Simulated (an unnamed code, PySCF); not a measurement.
# What r²SCAN cost for C4H10OP2

C4H10OP2 (SMILES O=[PH](P)C1CCC1) has 17 atoms, and is taken here as neutral and with spin multiplicity 1.

Neighbour distances include: P–P 2.18 Å, P–O 1.47 Å, C–P 1.83 Å, C–C 1.53 to 1.54 Å. Single points, run with the unnamed code. Hardware for each run: 4 threads of an Arm Neoverse V2.

| Method | Basis | Energy (hartree) | Wall time | Notes |
| --- | --- | --- | --- | --- |
| r²SCAN-D4 | def2-SVP (156 functions) | −915.77581 | 2.0 s | no search from other starts |
| HF | STO-3G (53 functions) | −902.98760 | 0.18 s |  |

No ratio is drawn from the two times, since the runs differ in settings.

Another geometry was used too. Neighbour distances include: P–P 2.17 Å, P–O 1.47 Å, C–P 1.83 Å, C–C 1.53 to 1.54 Å. NMR calculation with field gradients, computed with PySCF 2.14.0 (with in-house routines). Settings: pcSseg-1 (183 functions); density fitting; PBE0. Result: mean C shielding 162.9 ppm, mean H shielding 28.87 ppm, HOMO–LUMO gap 7.30 eV.

The r²SCAN-D4/def2-SVP run was launched with `dft run input.yaml --threads 4 --pin off --max-ram 7830MiB --events-out events.jsonl --progress --plain --runs-dir runs`.

Each time is the wall time of a single run on a host shared with other jobs, which makes it rough. The times of the unnamed code are those of a development build of December 2026. Unless noted, its times include a search for a lower state from other starts. The results hold for the settings shown, and need not be converged.
